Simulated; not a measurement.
# The cost of calculations on InBSiH3F

InBSiH3F has 7 atoms, and is taken here as neutral and with spin multiplicity 1. A run at the CCSD(T)/def2-SVP level (87 basis functions) took 9.0 s, on 1 thread of an Arm Neoverse V2.

Neighbour distances include: In–Si 2.84 Å, Si–F 1.65 Å, B–Si 1.90 Å, Si–H 1.75 Å. Single points, run with an electronic-structure code. Settings: core potential. Each run used 1 thread of an Arm Neoverse V2.
- PBE0 (def2-TZVPD, 203 functions; also forces): 11 s; energy −605.96096 hartree, HOMO–LUMO gap 3.18 eV, dipole 4.80 D
- MP2 (def2-TZVPP, 196 functions; 11 frozen orbitals): 8.1 s; energy −604.84441 hartree, correlation energy −0.75285 hartree
- CCSD(T) (def2-SVP, 87 functions; 11 frozen orbitals): 9.0 s; energy −604.32414 hartree, correlation energy −0.49952 hartree

No ratio to PBE0/def2-TZVPD is drawn for MP2/def2-TZVPP or CCSD(T)/def2-SVP, since the runs differ in settings.

The CCSD(T)/def2-SVP run was launched with `dft run input.yaml --threads 1 --pin off --max-ram 2610MiB --events-out events.jsonl --progress --plain --runs-dir runs`.

Each time is the wall time of a single run on a shared host, where other jobs can slow it. The program was a development build of December 2026, and later builds may differ in speed. Unless noted, its times include a search for a lower state from other starts. Results belong to these settings; their convergence is not shown here.
